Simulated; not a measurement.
# How long does r²SCAN take for C5H4FNS?

C5H4FNS (SMILES N=Cc1sccc1F) has 12 atoms, and is taken here as neutral and with spin multiplicity 1. A run at the r²SCAN-D4/def2-SVP level (136 basis functions) needed 2.1 s, on 4 threads of an Arm Neoverse V1. Every run below took under ten seconds.

Neighbour distances include: C–S 1.71 to 1.74 Å, C–F 1.34 Å, C–N 1.26 Å, C–C 1.36 to 1.45 Å. Single points, run with an electronic-structure code. Hardware for each run: 4 threads of an Arm Neoverse V1.

| Method | Basis | Energy (hartree) | Wall time | Notes |
| --- | --- | --- | --- | --- |
| r²SCAN-D4 | def2-SVP (136 functions) | −745.09650 | 2.1 s | no search from other starts |
| HF | STO-3G (48 functions) | −734.24020 | 0.20 s |  |

No cost ratio is given, since the runs differ in settings.

The r²SCAN-D4/def2-SVP run was launched with `dft run input.yaml --threads 4 --pin off --max-ram 7830MiB --events-out events.jsonl --progress --plain --runs-dir runs`.

Each time is the wall time of a single run on a host shared with other jobs, which makes it rough. The times of the program are those of a development build of December 2026. Unless noted, its times include a search for a lower state from other starts. Results belong to these settings; their convergence is not shown here.
